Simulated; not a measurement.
# The cost of calculations on C5H6BCl

C5H6BCl (SMILES BC1=CC(Cl)C=C1) has 13 atoms, and is taken here as neutral and with spin multiplicity 1. A run at the r²SCAN-D4/def2-SVP level (132 basis functions) finished in 3.3 s, on 2 threads of an Arm Neoverse V2.

Neighbour distances include: C–Cl 1.80 Å, C–C 1.33 to 1.50 Å, B–C 1.54 Å, C–H 1.07 to 1.09 Å. Single points, computed with an electronic-structure code. Hardware for each run: 2 threads of an Arm Neoverse V2.
- r²SCAN-D4 (def2-SVP, 132 functions; no search from other starts): 3.3 s; energy −678.65738 hartree, HOMO–LUMO gap 2.89 eV
- HF (STO-3G, 45 functions): 0.22 s; energy −669.40611 hartree

No cost ratio is given, since the runs differ in settings.

The r²SCAN-D4/def2-SVP run was launched with `dft run input.yaml --threads 2 --pin off --max-ram 5220MiB --events-out events.jsonl --progress --plain --runs-dir runs`.

Times are wall-clock times, each measured once on a shared host, where other jobs can slow it. The program was a development build of December 2026, and later builds may differ in speed. Unless noted, its times include a search for a lower state from other starts. Results belong to these settings; their convergence is not shown here.
